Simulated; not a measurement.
How long does CCSD(T) take for CH5F3GaN?

CH5F3GaN (SMILES C[NH2+][Ga-]([F])([F])[F]) has 11 atoms, and is taken here as neutral and with spin multiplicity 1. A run at the CCSD(T)/def2-TZVPP level (273 basis functions) finished in 7.8 min, on 4 threads of an Arm Neoverse V2. Every run below took under ten minutes.

Neighbour distances include: Ga–F 1.76 Å, Ga–N 2.04 Å, C–N 1.48 Å, N–H 1.02 Å. Single points, computed with an electronic-structure code. Each run used 4 threads of an Arm Neoverse V2.

Method        Basis                       Energy (hartree)  Correlation energy (hartree)  HOMO–LUMO gap (eV)  Dipole (D)  Wall time  Notes
LDA           def2-TZVPP (273 functions)  −2314.83426       –                             6.74                –           1.8 s
BLYP-D4       def2-TZVPP (273 functions)  −2320.61986       –                             6.67                –           2.2 s
B97M-V        def2-TZVPP (273 functions)  −2320.11097       –                             7.54                –           9.0 s
r²SCAN-D4     def2-TZVPP (273 functions)  −2320.41823       –                             7.76                6.67        5.0 s      also forces
CAM-B3LYP-D4  def2-TZVPP (273 functions)  −2320.61963       –                             11.81               –           4.1 s
HSE06-D4      def2-TZVPP (273 functions)  −2319.93553       –                             8.73                –           3.8 s
PBE0-D4       def2-TZVPP (273 functions)  −2319.95379       –                             9.51                –           3.5 s
PBE-QIDH      def2-TZVPP (273 functions)  −2319.57490       –                             –                   –           7.0 s      14 frozen orbitals
MP2           def2-QZVPP (524 functions)  −2318.93638       −1.72560                      –                   –           31 s       14 frozen orbitals
RPA@PBE       def2-TZVPP (273 functions)  −2319.15833       −2.10121                      –                   –           6.0 s      14 frozen orbitals
CCSD(T)       def2-TZVPP (273 functions)  −2318.58725       −1.43618                      –                   –           7.8 min    14 frozen orbitals

With matching settings and hardware, PBE-QIDH/def2-TZVPP took about 3.8 times as long as LDA/def2-TZVPP, RPA@PBE/def2-TZVPP about 3.3 times and CCSD(T)/def2-TZVPP about 250 times. No ratio to LDA/def2-TZVPP is drawn for r²SCAN-D4/def2-TZVPP or MP2/def2-QZVPP, since the runs differ in settings.

The CCSD(T)/def2-TZVPP run was launched with:
    dft run in.yaml --threads 4 --pin off --events-out ev --progress --plain --max-ram 11315MiB

Each time is the wall time of a single run on a host shared with other jobs, which makes it rough. The program was a development build of December 2026, and later builds may differ in speed. Unless noted, its times include a search for a lower state from other starts. Results belong to these settings; their convergence is not shown here.
